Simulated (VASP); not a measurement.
The cost of calculations on Ce3B2N4

The system is a periodic cell of composition Ce3B2N4. A run at the r²SCAN level (9 atoms, 4×2×2 k mesh) needed 15 min in VASP, with 1 MPI rank on an Intel Xeon.

Cell: 9 atoms, space group P1, edges of 3.414, 6.150 and 6.291 Å, angles of 119.4°, 106° and 88.7°, 12.18 Å³ per atom. Single points with forces, stress and fields on a grid, run with VASP 6.6.1. Settings: a 4×2×2 k mesh; no spin polarisation. Each run used 1 MPI rank on an Intel Xeon.

Method  Basis                   Gap (eV)  Pressure (GPa)  Largest force (eV/Å)  Wall time
PBE     PAW (B, Ce, N), 600 eV  none      14.3            5.592                 5.3 min
r²SCAN  PAW (B, Ce, N), 800 eV  none      13.6            5.695                 15 min

No ratio is drawn from the two times, since the runs differ in settings. The forces show that the atoms are well away from equilibrium. The time of r²SCAN includes a first step with PBE, which took 4.6 min.

Each step of the r²SCAN run was launched with:
    mpirun -np 1 vasp_std > vasp.out

Times are wall-clock times, each measured once on a host shared with other jobs, which makes it rough. The 4×2×2 mesh is coarse, and a denser one would cost more. The results hold for the settings shown, and need not be converged.
